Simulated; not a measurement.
# The cost of calculations on Si3H7O2Br

Si3H7O2Br (SMILES [SiH3]O[SiH](Br)O[SiH3]) has 13 atoms, and is taken here as neutral and with spin multiplicity 1. A run at the CCSD(T)/def2-TZVPP level (334 basis functions) took 6.0 s, on one NVIDIA H100 GPU and 2 threads of an AMD EPYC 7R13 (Zen 3).

Neighbour distances: Si–Br 2.22 Å, Si–O 1.61 to 1.65 Å, Si–H 1.47 to 1.48 Å. Single points, run with an electronic-structure code. Hardware for each run: one NVIDIA H100 GPU and 2 threads of an AMD EPYC 7R13 (Zen 3).

| Method | Basis | Energy (hartree) | Correlation energy (hartree) | HOMO–LUMO gap (eV) | Dipole (D) | Wall time | Notes |
| --- | --- | --- | --- | --- | --- | --- | --- |
| PBE-D4 | def2-TZVPP (334 functions) | −3596.61244 | – | 6.25 | 0.92 | 1.9 s | also forces |
| r²SCAN-D4 | def2-TZVPP (334 functions) | −3597.45683 | – | 7.01 | 0.96 | 2.1 s | also forces |
| PBE0-D4 | def2-TZVPP (334 functions) | −3596.79753 | – | 8.46 | – | 2.0 s |  |
| ωB97M-V | def2-TZVPP (334 functions) | −3597.36442 | – | 12.37 | 0.96 | 4.7 s | also forces |
| ωB97X-V | def2-TZVPP (334 functions) | −3597.20083 | – | 12.83 | – | 4.9 s |  |
| B2PLYP | def2-TZVPP (334 functions) | −3596.78244 | – | – | – | 2.5 s | 26 frozen orbitals |
| MP2 | def2-QZVPP (623 functions) | −3594.95687 | −1.49073 | – | – | 5.5 s | 26 frozen orbitals |
| CCSD(T) | def2-TZVPP (334 functions) | −3594.57938 | −1.19916 | – | – | 6.0 s | 26 frozen orbitals |

No ratio to PBE-D4/def2-TZVPP is drawn for the higher levels, because of different settings or a GPU on a shared host.

The CCSD(T)/def2-TZVPP run was launched with `dft run in.yaml --threads 2 --pin off --events-out ev --progress --plain --max-ram 31744MiB --backend cuda --devices 0, --max-vram 18GiB`.

Each time is the wall time of a single run on a shared host, where other jobs can slow it. Other jobs may have used the GPU too. The program was a development build of December 2026, and later builds may differ in speed. Unless noted, its times include a search for a lower state from other starts. Results belong to these settings; their convergence is not shown here.
